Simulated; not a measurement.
# What PBE and HSE06 cost for InGa11O17

The system is a supercell of composition InGa11O17. A run at the HSE06 level (29 atoms, 1×1×1 shifted k mesh) needed 20 s, on one NVIDIA H100 GPU and 2 threads of an AMD EPYC 7R13 (Zen 3). Every run below took under a minute.

Cell: 29 atoms, edges of 9.250, 5.877 and 6.416 Å, angles of 103.3°, 103.9° and 90°, 11.34 Å³ per atom. Single points with forces, run with an electronic-structure code. Settings: no spin polarisation. Each run used one NVIDIA H100 GPU and 2 threads of an AMD EPYC 7R13 (Zen 3).
- LDA (plane waves to 420 eV with PAW (an earlier set); 1×1×1 shifted mesh): 3.3 s; gap 3.02 eV, largest force 0.392 eV/Å
- PBE (plane waves to 420 eV with PAW (an earlier set); 2×2×2 shifted mesh): 6.4 s; gap 3.01 eV, largest force 0.153 eV/Å
- r²SCAN (plane waves to 500 eV with PAW (an earlier set); 1×1×1 shifted mesh): 8.4 s; gap 3.57 eV, largest force 0.319 eV/Å
- HSE06 (plane waves to 420 eV with PAW (an earlier set); 1×1×1 shifted mesh): 20 s; gap 4.35 eV, largest force 0.460 eV/Å

No ratio to PBE is drawn for r²SCAN or HSE06, since the runs differ in settings. From LDA to HSE06 the gap goes from 3.02 to 4.35 eV. At one k point in this cell, the results of HSE06 may be off.

Each time is the wall time of a single run on a host shared with other jobs, which makes it rough. Other jobs may have used the GPU too. The program was a development build of December 2026, and later builds may differ in speed. Gaps lie between the cell's highest filled and lowest empty level on the k mesh. The 1×1×1 mesh is coarse, and a denser one would cost more. The results hold for the settings shown, and need not be converged.
